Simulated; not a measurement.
# C5H6N2Si at 3 levels of theory: results, times and hardware

C5H6N2Si (SMILES C#Cc1[nH]cnc1[SiH3]) has 14 atoms, and is taken here as neutral and with spin multiplicity 1. A run at the CCSD(T)/def2-SVP level (146 basis functions) needed 98 s, on 2 threads of an Intel Xeon at 2.5 GHz (Skylake/Cascade Lake).

Neighbour distances include: Si–C 1.87 Å, C–N 1.31 to 1.38 Å, C–C 1.21 to 1.41 Å, Si–H 1.49 to 1.50 Å. Single points, run with an electronic-structure code. Each one ran with 2 threads of an Intel Xeon at 2.5 GHz (Skylake/Cascade Lake).
- MP2 (def2-TZVPP, 343 functions; 12 frozen orbitals): 67 s; energy −592.00550 hartree, correlation energy −1.29434 hartree
- CCSD(T) (def2-SVP, 146 functions; 12 frozen orbitals): 98 s; energy −591.42534 hartree, correlation energy −1.15354 hartree

No cost ratio is given, since the runs differ in settings.

Another geometry was used too. Neighbour distances include: Si–C 1.87 Å, C–N 1.30 to 1.37 Å, C–C 1.20 to 1.40 Å, Si–H 1.46 to 1.47 Å. Single point, computed with an electronic-structure code. Settings: def2-SVP (146 functions); no search from other starts. r²SCAN-D4 took 6.0 s on 2 threads of an Intel Xeon at 2.5 GHz (Skylake/Cascade Lake). Result: energy −592.54829 hartree, HOMO–LUMO gap 4.31 eV.

The CCSD(T)/def2-SVP run was launched with `dft run input.yaml --threads 2 --pin off --max-ram 5220MiB --events-out events.jsonl --progress --plain --runs-dir runs`.

Times are wall-clock times, each measured once on a shared host, where other jobs can slow it. The program was a development build of December 2026, and later builds may differ in speed. Unless noted, its times include a search for a lower state from other starts. Results belong to these settings; their convergence is not shown here.
